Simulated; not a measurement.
# C5H6BrNSi at 3 levels of theory: results, times and hardware

C5H6BrNSi (SMILES [SiH3]c1cnccc1Br) has 14 atoms, and is taken here as neutral and with spin multiplicity 1. A run at the CCSD(T)/def2-SVP level (164 basis functions) needed 4.7 min, on 2 threads of an AMD EPYC (Zen 3).

Neighbour distances include: C–Br 1.89 Å, Si–C 1.88 Å, C–N 1.33 Å, C–C 1.39 to 1.41 Å. Single points, run with an electronic-structure code. Each run used 2 threads of an AMD EPYC (Zen 3).

| Method | Basis | Energy (hartree) | Correlation energy (hartree) | Wall time | Notes |
| --- | --- | --- | --- | --- | --- |
| MP2 | def2-TZVPP (360 functions) | −3110.10026 | −1.38172 | 78 s | 20 frozen orbitals |
| CCSD(T) | def2-SVP (164 functions) | −3109.25641 | −1.22865 | 4.7 min | 20 frozen orbitals |

No ratio is drawn from the two times, since the runs differ in settings.

Another geometry was used too. Neighbour distances include: C–Br 1.91 Å, Si–C 1.89 Å, C–N 1.32 Å, C–C 1.38 to 1.39 Å. Single point, computed with an electronic-structure code. Settings: def2-SVP (164 functions); no search from other starts. r²SCAN-D4 took 11 s on 2 threads of an AMD EPYC (Zen 3). Result: energy −3111.77081 hartree, HOMO–LUMO gap 4.33 eV.

The CCSD(T)/def2-SVP run was launched with `dft run input.yaml --threads 2 --pin off --max-ram 5220MiB --events-out events.jsonl --progress --plain --runs-dir runs`.

Each time is the wall time of a single run on a shared host, where other jobs can slow it. The program was a development build of December 2026, and later builds may differ in speed. Unless noted, its times include a search for a lower state from other starts. The results hold for the settings shown, and need not be converged.
